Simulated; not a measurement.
# CH7BSiSn at 2 levels of theory: results, times and hardware

CH7BSiSn has 11 atoms, and is taken here as neutral and with spin multiplicity 1. A run at the r²SCAN-D4/def2-SVP level (107 basis functions) needed 1.8 s, on 2 threads of an Arm Neoverse V2.

Neighbour distances include: Sn–Si 3.12 Å, Sn–C 2.34 Å, Si–C 1.87 Å, B–Si 1.97 Å. Single points, computed with an electronic-structure code. Hardware for each run: 2 threads of an Arm Neoverse V2.

| Method | Basis | Energy (hartree) | Wall time | Notes |
| --- | --- | --- | --- | --- |
| r²SCAN-D4 | def2-SVP (107 functions) | −570.75817 | 1.8 s | no search from other starts; core potential |
| HF | STO-3G (53 functions) | −6314.65271 | 0.38 s |  |

No ratio is drawn from the two times, since the runs differ in settings.

The r²SCAN-D4/def2-SVP run was launched with `dft run input.yaml --threads 2 --pin off --max-ram 4350MiB --events-out events.jsonl --progress --plain --runs-dir runs`.

Times are wall-clock times, each measured once on a host shared with other jobs, which makes it rough. The times of the program are those of a development build of December 2026. Unless noted, its times include a search for a lower state from other starts. Results belong to these settings; their convergence is not shown here.
